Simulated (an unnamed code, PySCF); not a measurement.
# Timings for CH5O3V: PBE, CCSD(T) and more

CH5O3V (SMILES [CH3][V](=[O])([OH])[OH]) has 10 atoms, and is taken here as neutral and with spin multiplicity 1. A run at the CCSD(T)/def2-TZVPP level (258 basis functions) took 2.0 min in the unnamed code, on 4 threads of an AMD EPYC 9R45 (Zen 5).

Neighbour distances: V–O 1.55 to 1.77 Å, V–C 2.01 Å, O–H 0.96 Å, C–H 1.09 Å. Single points, run with the unnamed code. Hardware for each run: 4 threads of an AMD EPYC 9R45 (Zen 5).

| Method | Basis | Energy (hartree) | Correlation energy (hartree) | HOMO–LUMO gap (eV) | Dipole (D) | Wall time | Notes |
| --- | --- | --- | --- | --- | --- | --- | --- |
| BLYP-D4 | def2-TZVPP (258 functions) | −1211.07322 | – | 3.50 | – | 1.2 s |  |
| revPBE-D4 | def2-TZVPP (258 functions) | −1210.90637 | – | 3.55 | – | 1.2 s |  |
| B97M-V | def2-TZVPP (258 functions) | −1210.74299 | – | 4.08 | – | 4.1 s |  |
| r²SCAN-D4 | def2-TZVPP (258 functions) | −1210.90211 | – | 3.94 | 4.38 | 2.1 s | also forces |
| HSE06-D4 | def2-TZVPP (258 functions) | −1210.50687 | – | 5.32 | – | 1.9 s |  |
| PBE0-D4 | def2-TZVPP (258 functions) | −1210.52738 | – | 6.12 | – | 1.7 s |  |
| r²SCANh-D4 | def2-TZVPP (258 functions) | −1210.85261 | – | 4.92 | – | 2.4 s |  |
| B2PLYP | def2-TZVPP (258 functions) | −1210.71140 | – | – | – | 4.9 s | 9 frozen orbitals |
| MP2 | def2-QZVPP (471 functions) | −1210.03550 | −1.65958 | – | – | 12 s | 9 frozen orbitals |
| RPA@PBE | def2-TZVPP (258 functions) | −1210.49263 | −2.26345 | – | – | 3.0 s | 9 frozen orbitals |
| CCSD(T) | def2-TZVPP (258 functions) | −1209.92328 | −1.57710 | – | – | 2.0 min | 9 frozen orbitals |

With matching settings and hardware, B2PLYP/def2-TZVPP took about 4.1 times as long as BLYP-D4/def2-TZVPP, RPA@PBE/def2-TZVPP about 2.5 times and CCSD(T)/def2-TZVPP about 100 times. No ratio to BLYP-D4/def2-TZVPP is drawn for r²SCAN-D4/def2-TZVPP or MP2/def2-QZVPP, since the runs differ in settings.

Neighbour distances at the start: V–O 1.57 to 1.77 Å, V–C 2.03 Å, O–H 0.98 Å, C–H 1.11 Å. Geometry optimisations, computed with the unnamed code.

| Method | Basis | Energy (hartree) | Dipole (D) | Wall time | Hardware |
| --- | --- | --- | --- | --- | --- |
| PBE-D4 | def2-SVP (112 functions) | −1210.10810 | 4.45 | 39 s | 1 thread, Arm Neoverse N1 |
| r²SCAN-D4 | def2-SVP (112 functions) | −1210.44414 | 4.62 | 2.6 min | 1 thread, Arm Neoverse N1 |
| HF | def2-SVP (112 functions) | −1207.86889 | 4.70 | 81 s | 1 thread, Arm Neoverse N1 |
| PBE0-D4 | def2-TZVP (199 functions) | −1210.51954 | 4.51 | 12 s | 4 threads, AMD EPYC 9R45 (Zen 5) |

No ratio to PBE-D4/def2-SVP is drawn for r²SCAN-D4/def2-SVP or PBE0-D4/def2-TZVP, because of different hardware or settings or possibly different numbers of steps.

Another geometry was used too. Neighbour distances: V–O 1.55 to 1.77 Å, V–C 2.01 Å, O–H 0.96 Å, C–H 1.09 Å. No bond of normal length joins CH4O3V and H, which come within 1.42 Å. The geometry need not be a minimum. Single points, run with PySCF 2.14.0. Settings: 6-31G* (100 functions). Each run used 1 thread of an Arm Neoverse V1.

| Method | Energy (hartree) | Correlation energy (hartree) | HOMO–LUMO gap (eV) | Dipole (D) | Notes |
| --- | --- | --- | --- | --- | --- |
| PBE | −1210.30085 | – | 3.54 | 4.64 |  |
| r²SCAN | −1210.63956 | – | 3.91 | 4.79 |  |
| PBE0 | −1210.26478 | – | 6.03 | 4.75 |  |
| CCSD(T) | −1209.25735 | −1.18175 | – | – | 9 frozen orbitals |

The CCSD(T)/def2-TZVPP run was launched with `dft run in.yaml --threads 4 --pin off --events-out ev --progress --plain --max-ram 10444MiB`.

Times are wall-clock times, each measured once on a shared host, where other jobs can slow it. The times of the unnamed code are those of a development build of December 2026. Unless noted, its times include a search for a lower state from other starts. The results hold for the settings shown, and need not be converged.
